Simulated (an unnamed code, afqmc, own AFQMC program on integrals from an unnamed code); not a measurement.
# The cost of calculations on CH3Cl2OTi

CH3Cl2OTi has 8 atoms, and is taken here as neutral and with spin multiplicity 4, which need not be its ground state. A run at the CCSD(T)/def2-TZVPP level (252 basis functions) needed 3.5 min in the unnamed code, on one NVIDIA H100 GPU and 1 thread of an AMD EPYC 7R13 (Zen 3).

Neighbour distances: Ti–Cl 2.25 to 2.35 Å, Ti–O 2.04 Å, C–O 1.37 Å, C–H 1.10 to 1.11 Å. Single points, computed with the unnamed code. Settings: unrestricted. Hardware for each run: one NVIDIA H100 GPU and 1 thread of an AMD EPYC 7R13 (Zen 3).

| Method | Basis | Energy (hartree) | Correlation energy (hartree) | Wall time | Notes |
| --- | --- | --- | --- | --- | --- |
| PBE | def2-TZVP (199 functions) | −1884.40033 | – | 10 s |  |
| r²SCAN | def2-TZVP (199 functions) | −1884.98634 | – | 9.5 s |  |
| B3LYP | def2-TZVP (199 functions) | −1885.18402 | – | 6.0 s |  |
| PBE0 | def2-TZVP (199 functions) | −1884.49783 | – | 7.5 s |  |
| ωB97M-V | def2-TZVP (199 functions) | −1884.97641 | – | 14 s |  |
| B2PLYP | def2-TZVP (199 functions) | −1884.52430 | – | 8.0 s | 21 frozen orbitals |
| MP2 | def2-QZVPP (437 functions) | −1883.03760 | −0.89030 | 25 s | 21 frozen orbitals |
| CCSD(T) | def2-TZVPP (252 functions) | −1883.02294 | −0.92229 | 3.5 min | 21 frozen orbitals |

No ratio to PBE/def2-TZVP is drawn for the higher levels, because of different settings or searches for a lower state.

The geometry is the same as above. Single point, run with afqmc (an in-house AFQMC program). Settings: def2-SVP (110 functions); unrestricted; 31 correlated electrons; integrals made beforehand. AFQMC/CISD (phaseless, with the CISD trial state; statistical error 0.45 millihartree) result: energy −1882.22333 hartree.

The CCSD(T)/def2-TZVPP run was launched with `dft run in.yaml --threads 1 --pin off --events-out ev --progress --plain --max-ram 15360MiB --backend cuda --devices 0, --max-vram 18GiB`.

Each time is the wall time of a single run on a shared host, where other jobs can slow it. Other jobs may have used the GPU too. The times of the unnamed code are those of a development build of December 2026. Unless noted, its times include a search for a lower state from other starts. Results belong to these settings; their convergence is not shown here.
